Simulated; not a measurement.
# CH4AlNa at 6 levels of theory: results, times and hardware

CH4AlNa has 7 atoms, and is taken here as neutral and with spin multiplicity 1. A run at the CCSD(T)/def2-TZVPP level (161 basis functions) needed 18 s, on 2 threads of an Intel Xeon Platinum 8488C (Sapphire Rapids). Every run below took under a minute.

Neighbour distances: Na–Al 2.91 Å, Al–C 1.98 Å, Al–H 1.62 Å, C–H 1.09 to 1.10 Å. Single points, run with an electronic-structure code. Settings: def2-TZVPP (161 functions). Each run used 2 threads of an Intel Xeon Platinum 8488C (Sapphire Rapids).
- PBE-D4: 1.5 s; energy −444.92422 hartree
- r²SCAN-D4: 2.3 s; energy −445.14677 hartree
- B3LYP-D4: 2.1 s; energy −445.28540 hartree
- PBE0-D4: 1.9 s; energy −444.96912 hartree, HOMO–LUMO gap 3.22 eV
- ωB97M-V: 5.0 s; energy −445.16828 hartree
- CCSD(T) (7 frozen orbitals): 18 s; energy −444.45319 hartree, correlation energy −0.48703 hartree

At the same numerical settings on the same kind of machine, r²SCAN-D4 took about 1.5 times as long as PBE-D4, ωB97M-V about 3.3 times and CCSD(T) about 12 times.

The CCSD(T) run was launched with `dft run in.yaml --threads 2 --pin off --events-out ev --progress --plain --max-ram 4352MiB`.

Times are wall-clock times, each measured once on a shared host, where other jobs can slow it. The program was a development build of December 2026, and later builds may differ in speed. Unless noted, its times include a search for a lower state from other starts. Results belong to these settings; their convergence is not shown here.
